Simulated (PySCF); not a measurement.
# The cost of calculations on C6H13OP

C6H13OP (SMILES CCC1C(C)P1(C)=O) has 21 atoms, and is taken here as neutral and with spin multiplicity 1. An NMR calculation at the PBE0/pcSseg-1 level (208 basis functions) took 37 s in PySCF, on 1 thread of an Intel Xeon Platinum 8581C (Emerald Rapids). Every run below took under a minute.

Neighbour distances: P–O 1.50 Å, C–P 1.80 to 1.81 Å, C–C 1.51 to 1.57 Å, C–H 1.10 Å. NMR calculations, computed with PySCF 2.14.0 (with in-house routines). Settings: pcSseg-1 (208 functions); density fitting. Hardware for each run: 1 thread of an Intel Xeon Platinum 8581C (Emerald Rapids).

| Method | Mean C shielding (ppm) | Mean H shielding (ppm) | HOMO–LUMO gap (eV) | Wall time | Notes |
| --- | --- | --- | --- | --- | --- |
| PBE0 | 166.5 | 29.91 | 7.94 | 37 s | continuum solvent, dimethylsulfoxide |
| WP04 | 152.3 | 30.36 | 7.07 | 35 s |  |

No ratio is drawn from the two times, since the runs differ in settings.

Times are wall-clock times, each measured once on a shared host, where other jobs can slow it. Results belong to these settings; their convergence is not shown here.
